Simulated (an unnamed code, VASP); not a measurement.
# How long does HSE06 take for W5Mo4S18?

The system is a slab of composition W5Mo4S18. A run at the HSE06+SOC level (27 atoms, 2×2×1 k mesh) needed 2.6 min in the unnamed code, on one NVIDIA GB300 GPU and 8 threads of an Arm Neoverse V2.

Cell: 27 atoms, edges of 9.435, 9.430 and 18.000 Å, angles of 90°, 90° and 120°. Single point with forces, populations and analysis of states, computed with the unnamed code. Settings: plane waves to 420 eV with PAW; a 2×2×1 k mesh; noncollinear spin. HSE06+SOC took 2.6 min on one NVIDIA GB300 GPU and 8 threads of an Arm Neoverse V2. Result: gap 2.11 eV, largest force 0.169 eV/Å.

Another structure of this composition: 27 atoms, edges of 9.430, 9.430 and 18.000 Å, angles of 90°, 90° and 120°. Single point with forces and stress, run with VASP 6.6.1. Settings: plane waves to 400 eV with PAW (Mo_sv, S, W_sv); a 3×3×1 k mesh; no spin polarisation; PBEsol. Result: gap 1.77 eV, largest force 1.671 eV/Å.

The forces show that the atoms are well away from equilibrium.

The HSE06+SOC run was launched with `dft run in.yaml --threads 8 --pin off --max-ram 76000MiB --runs-dir r --events-out ev --progress --plain --backend cuda --devices 0,`.

Each time is the wall time of a single run on a host shared with other jobs, which makes it rough. Other jobs may have used the GPU too. The times of the unnamed code are those of a development build of December 2026. With spin, its times can include a search for a lower state. Gaps lie between the cell's highest filled and lowest empty level on the k mesh. The results hold for the settings shown, and need not be converged.
